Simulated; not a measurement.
# The cost of calculations on CH3BO

CH3BO has 6 atoms, and is taken here as neutral and with spin multiplicity 1. A run at the MP2/def2-TZVPP level (135 basis functions) finished in 1.6 s, on 1 thread of an Arm Neoverse V1. Every run below took under ten seconds.

Neighbour distances: C–O 1.51 Å, B–O 1.21 Å, C–H 1.11 Å, B–H 1.18 Å. Single points, run with an electronic-structure code. Settings: def2-TZVPP (135 functions). Each run used 1 thread of an Arm Neoverse V1.

| Method | Energy (hartree) | Correlation energy (hartree) | Wall time | Notes |
| --- | --- | --- | --- | --- |
| PBE | −139.74406 | – | 1.8 s |  |
| r²SCAN | −139.83469 | – | 3.6 s |  |
| HF | −139.08621 | – | 0.87 s |  |
| B3LYP | −139.92826 | – | 2.2 s |  |
| PBE0-D4 | −139.74536 | – | 2.0 s |  |
| ωB97M-V | −139.85672 | – | 7.5 s |  |
| MP2 | −139.58357 | −0.49735 | 1.6 s | 3 frozen orbitals |

With matching settings and hardware, r²SCAN took about 2.0 times as long as PBE, ωB97M-V about 4.1 times and MP2 about 0.86 times. A ratio under one can come from fewer iterations or a quieter host.

The MP2 run was launched with `dft run input.yaml --threads 1 --pin off --max-ram 3480MiB --events-out events.jsonl --progress --plain --runs-dir runs`.

Times are wall-clock times, each measured once on a host shared with other jobs, which makes it rough. The times of the program are those of a development build of December 2026. Unless noted, its times include a search for a lower state from other starts. Results belong to these settings; their convergence is not shown here.
